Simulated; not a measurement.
# What PBEsol and r²SCAN cost for ZnGa7N7O

The system is a periodic cell of composition ZnGa7N7O. A run at the r²SCAN level (96 atoms, 1×1×1 shifted k mesh) took 19 s, on one NVIDIA H100 GPU and 4 threads of an AMD EPYC 7R13 (Zen 3). Every run below took under a minute.

Cell: 96 atoms, space group P1, edges of 9.573, 11.074 and 10.398 Å, angles of 90°, 11.48 Å³ per atom. Single point with forces, populations and analysis of states, run with an electronic-structure code. Settings: plane waves to 500 eV with PAW; a 1×1×1 shifted k mesh; no spin polarisation; symmetry off. r²SCAN took 19 s on one NVIDIA H100 GPU and 4 threads of an AMD EPYC 7R13 (Zen 3). Result: gap 2.32 eV, largest force 0.169 eV/Å.

Starting cell: 96 atoms, space group P1, edges of 9.565, 11.045 and 10.378 Å, angles of 90°, 11.42 Å³ per atom. Relaxation of the atoms and part of the cell, computed with an electronic-structure code. Further output: populations. Settings: plane waves to 420 eV with PAW; a 1×1×1 shifted k mesh; no spin polarisation; symmetry off. PBEsol took 32 s on one NVIDIA H100 GPU and 4 threads of an AMD EPYC 7R13 (Zen 3). Result: relaxed volume 11.48 Å³/atom, gap 1.95 eV.

The r²SCAN run was launched with `dft run in.yaml --threads 4 --pin off --max-ram 61750MiB --runs-dir r --events-out ev --progress --plain --backend cuda --devices 0, --max-vram 37GiB`.

Each time is the wall time of a single run on a shared host, where other jobs can slow it. Other jobs may have used the GPU too. The times of the program are those of a development build of December 2026. Gaps are read on the k mesh, which can miss the band edges. Results belong to these settings; their convergence is not shown here.
